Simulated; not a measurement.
# Timings for C2H7NbO2: r²SCAN, PBE0 and more

C2H7NbO2 has 12 atoms, and is taken here as neutral and with spin multiplicity 3, which need not be its ground state. A run at the PBE0/def2-TZVPD level (257 basis functions) took 26 s, on 2 threads of an Arm Neoverse V1. Every run below took under a minute.

Neighbour distances: Nb–O 1.68 to 1.79 Å, Nb–C 2.39 Å, O–H 0.96 Å, C–H 1.09 Å. Single points, run with an electronic-structure code. Settings: unrestricted. Each one ran with 2 threads of an Arm Neoverse V1.

| Method | Basis | Energy (hartree) | Wall time | Notes |
| --- | --- | --- | --- | --- |
| r²SCAN-D4 | def2-SVP (122 functions) | −287.52876 | 6.3 s | no search from other starts; core potential |
| HF | STO-3G (54 functions) | −3942.55871 | 6.3 s |  |

No ratio is drawn from the two times, since the runs differ in settings.

Another geometry was used too. Neighbour distances: Nb–O 1.69 to 1.89 Å, Nb–C 2.15 Å, O–H 0.96 Å, C–H 1.10 to 1.11 Å. Single point, run with an electronic-structure code. Settings: def2-TZVPD (257 functions); unrestricted; core potential. PBE0 took 26 s on 2 threads of an Arm Neoverse V1. Result: energy −287.64600 hartree.

The PBE0/def2-TZVPD run was launched with `dft run input.yaml --threads 2 --pin off --max-ram 5220MiB --events-out events.jsonl --progress --plain --runs-dir runs`.

Times are wall-clock times, each measured once on a shared host, where other jobs can slow it. The times of the program are those of a development build of December 2026. Unless noted, its times include a search for a lower state from other starts. The results hold for the settings shown, and need not be converged.
